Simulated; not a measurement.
# How long does CCSD(T) take for C2H2KN?

C2H2KN has 6 atoms, and is taken here as neutral and with spin multiplicity 1. A run at the CCSD(T)/def2-TZVPP level (154 basis functions) finished in 19 s, on 1 thread of an Intel Xeon 6975P-C (Granite Rapids).

Neighbour distances include: K–N 2.69 Å, K–C 2.63 to 2.89 Å, C–N 1.18 Å, C–C 1.39 Å. Single points, computed with an electronic-structure code. Hardware for each run: 1 thread of an Intel Xeon 6975P-C (Granite Rapids).
- PBE0 (def2-TZVPD, 165 functions; also forces): 3.6 s; energy −731.80290 hartree, HOMO–LUMO gap 3.50 eV, dipole 8.39 D
- CCSD(T) (def2-TZVPP, 154 functions; 8 frozen orbitals): 19 s; energy −731.27458 hartree, correlation energy −0.73128 hartree

No cost ratio is given, since the runs differ in settings.

Another geometry was used too. Neighbour distances include: K–N 2.39 Å, K–C 2.51 to 2.99 Å, C–N 1.17 Å, C–C 1.36 Å. Single point, computed with an electronic-structure code. Settings: def2-SVP (76 functions); no search from other starts. r²SCAN-D4 took 1.1 s on 1 thread of an Intel Xeon 6975P-C (Granite Rapids). Result: energy −731.78532 hartree.

The CCSD(T)/def2-TZVPP run was launched with `dft run input.yaml --threads 1 --pin off --max-ram 2610MiB --events-out events.jsonl --progress --plain --runs-dir runs`.

Each time is the wall time of a single run on a host shared with other jobs, which makes it rough. The program was a development build of December 2026, and later builds may differ in speed. Unless noted, its times include a search for a lower state from other starts. Results belong to these settings; their convergence is not shown here.
